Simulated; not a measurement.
# CH4AlGeIn: results and run times by method

CH4AlGeIn has 8 atoms, and is taken here as neutral and with spin multiplicity 1. A run at the r²SCAN-D4/def2-SVP level (110 basis functions) finished in 2.8 s, on 2 threads of an Arm Neoverse V1. Every run below took under ten seconds.

Neighbour distances include: In–Al 2.87 Å, In–C 2.67 Å, Al–Ge 2.99 Å, Ge–C 1.79 Å. Single points, run with an electronic-structure code. Hardware for each run: 2 threads of an Arm Neoverse V1.

| Method | Basis | Energy (hartree) | Wall time | Notes |
| --- | --- | --- | --- | --- |
| r²SCAN-D4 | def2-SVP (110 functions) | −2549.68468 | 2.8 s | no search from other starts; core potential |
| HF | STO-3G (63 functions) | −8013.22512 | 0.93 s |  |

No cost ratio is given, since the runs differ in settings.

The r²SCAN-D4/def2-SVP run was launched with `dft run input.yaml --threads 2 --pin off --max-ram 4350MiB --events-out events.jsonl --progress --plain --runs-dir runs`.

Each time is the wall time of a single run on a host shared with other jobs, which makes it rough. The program was a development build of December 2026, and later builds may differ in speed. Unless noted, its times include a search for a lower state from other starts. The results hold for the settings shown, and need not be converged.
